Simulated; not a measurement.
# The cost of calculations on Al5As5

Al5As5 has 10 atoms, and is taken here as neutral and with spin multiplicity 1. A run at the PBE0-D4/def2-TZVP level (425 basis functions) finished in 58 s, on 4 threads of an Arm Neoverse V1. Every run below took under a minute.

Neighbour distances: As–As 2.48 to 2.62 Å, Al–As 2.48 to 2.93 Å, Al–Al 2.61 to 3.01 Å. Single points, run with an electronic-structure code. Settings: def2-TZVP (425 functions); no search from other starts. Hardware for each run: 4 threads of an Arm Neoverse V1.

| Method | Energy (hartree) | HOMO–LUMO gap (eV) | Wall time | Notes |
| --- | --- | --- | --- | --- |
| PBE-D4 | −12389.52436 | 0.62 | 19 s | started from an earlier run |
| r²SCAN-D4 | −12391.62722 | 0.68 | 46 s | started from an earlier run |
| PBE0-D4 | −12389.91664 | 1.71 | 58 s |  |

No ratio to PBE-D4 is drawn for r²SCAN-D4 or PBE0-D4, because of different settings or a start from an earlier run.

The PBE0-D4 run was launched with `dft run in.yaml --threads 4 --pin off --events-out ev --progress --plain --max-ram 6963MiB`.

Each time is the wall time of a single run on a host shared with other jobs, which makes it rough. The program was a development build of December 2026, and later builds may differ in speed. Results belong to these settings; their convergence is not shown here.
